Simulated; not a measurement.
# C3H4BClN2 at 2 levels of theory: results, times and hardware

C3H4BClN2 (SMILES Bc1n[nH]cc1Cl) has 11 atoms, and is taken here as neutral and with spin multiplicity 1. A run at the r²SCAN-D4/def2-SVP level (122 basis functions) needed 3.6 s, on 2 threads of an Intel Xeon Platinum 8259CL (Cascade Lake). Every run below took under ten seconds.

Neighbour distances include: C–Cl 1.71 Å, N–N 1.31 Å, C–N 1.34 to 1.35 Å, C–C 1.37 to 1.43 Å. Single points, run with an electronic-structure code. Hardware for each run: 2 threads of an Intel Xeon Platinum 8259CL (Cascade Lake).
- r²SCAN-D4 (def2-SVP, 122 functions; no search from other starts): 3.6 s; energy −710.73379 hartree, HOMO–LUMO gap 3.90 eV
- HF (STO-3G, 43 functions): 0.56 s; energy −700.92606 hartree

No cost ratio is given, since the runs differ in settings.

The r²SCAN-D4/def2-SVP run was launched with `dft run input.yaml --threads 2 --pin off --max-ram 5220MiB --events-out events.jsonl --progress --plain --runs-dir runs`.

Each time is the wall time of a single run on a shared host, where other jobs can slow it. The times of the program are those of a development build of December 2026. Unless noted, its times include a search for a lower state from other starts. The results hold for the settings shown, and need not be converged.
